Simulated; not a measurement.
# SnSiH6S at 11 levels of theory: results, times and hardware

SnSiH6S (SMILES S[SiH2][SnH3]) has 9 atoms, and is taken here as neutral and with spin multiplicity 1. A run at the CCSD(T)/def2-TZVPP level (218 basis functions) took 2.2 min, on 2 threads of an Arm Neoverse V1. Every run below took under five minutes.

Neighbour distances include: Sn–Si 2.56 Å, Si–S 2.14 Å, Sn–H 1.71 Å, S–H 1.34 Å. Single points, run with an electronic-structure code. Settings: core potential. Each run used 2 threads of an Arm Neoverse V1.

| Method | Basis | Energy (hartree) | Correlation energy (hartree) | HOMO–LUMO gap (eV) | Dipole (D) | Wall time | Notes |
| --- | --- | --- | --- | --- | --- | --- | --- |
| BLYP-D4 | def2-TZVPP (218 functions) | −905.56111 | – | 4.80 | – | 3.0 s |  |
| PBE | def2-TZVPP (218 functions) | −905.28294 | – | – | – | 2.9 s |  |
| B97M-V | def2-TZVPP (218 functions) | −905.45309 | – | 5.35 | – | 15 s |  |
| r²SCAN-D4 | def2-TZVPP (218 functions) | −905.64760 | – | 5.36 | 0.80 | 7.5 s | also forces |
| HSE06-D4 | def2-TZVPP (218 functions) | −905.35190 | – | 5.99 | – | 4.8 s |  |
| PBE0-D4 | def2-TZVPP (218 functions) | −905.36883 | – | 6.75 | – | 4.3 s |  |
| r²SCANh-D4 | def2-TZVPP (218 functions) | −905.63356 | – | 6.04 | – | 8.0 s |  |
| B2PLYP | def2-TZVPP (218 functions) | −905.15385 | – | – | – | 7.5 s | 14 frozen orbitals |
| MP2 | def2-QZVPP (402 functions) | −904.24472 | −0.88224 | – | – | 24 s | 14 frozen orbitals |
| RPA@PBE | def2-TZVPP (218 functions) | −904.36490 | −1.07719 | – | – | 7.0 s | 14 frozen orbitals |
| CCSD(T) | def2-TZVPP (218 functions) | −904.05498 | −0.71457 | – | – | 2.2 min | 14 frozen orbitals |

At the same numerical settings on the same kind of machine, B2PLYP/def2-TZVPP took about 2.6 times as long as PBE/def2-TZVPP, RPA@PBE/def2-TZVPP about 2.4 times and CCSD(T)/def2-TZVPP about 45 times. No ratio to PBE/def2-TZVPP is drawn for r²SCAN-D4/def2-TZVPP or MP2/def2-QZVPP, since the runs differ in settings.

The CCSD(T)/def2-TZVPP run was launched with `dft run in.yaml --threads 2 --pin off --events-out ev --progress --plain --max-ram 4352MiB`.

Times are wall-clock times, each measured once on a shared host, where other jobs can slow it. The program was a development build of December 2026, and later builds may differ in speed. Unless noted, its times include a search for a lower state from other starts. Results belong to these settings; their convergence is not shown here.
